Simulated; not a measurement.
# Timings for CsLaCdTe3: PBE and r²SCAN

The system is a crystal of composition CsLaCdTe3. A run at the r²SCAN level (6 atoms, 4×6×4 k mesh) took 94 s, on 1 thread of an Intel Xeon Platinum 8259CL (Cascade Lake).

Cell: 6 atoms, space group Pm, edges of 6.728, 4.750 and 8.040 Å, angles of 90°, 108.2° and 90°, 40.69 Å³ per atom. Single points with forces and stress, computed with an electronic-structure code. Settings: a 4×6×4 k mesh; no spin polarisation. Each one ran with 1 thread of an Intel Xeon Platinum 8259CL (Cascade Lake).

| Method | Basis | Gap (eV) | Pressure (GPa) | Largest force (eV/Å) | Wall time | Notes |
| --- | --- | --- | --- | --- | --- | --- |
| PBE | PAW, 420 eV | 1.25 | 0.0 | 0.007 | 4.8 min | also bands on a path, DOS, Bader charges and populations |
| r²SCAN | PAW, 500 eV | 1.59 | −0.4 | 0.126 | 94 s |  |

No ratio is drawn from the two times, since the runs differ in settings.

The r²SCAN run was launched with `dft run input.yaml --threads 1 --pin off --max-ram 2560MiB --backend cpu --events-out ev --progress --plain --runs-dir out`.

Each time is the wall time of a single run on a shared host, where other jobs can slow it. The times of the program are those of a development build of December 2026. Gaps are read on the k mesh, which can miss the band edges. Results belong to these settings; their convergence is not shown here.
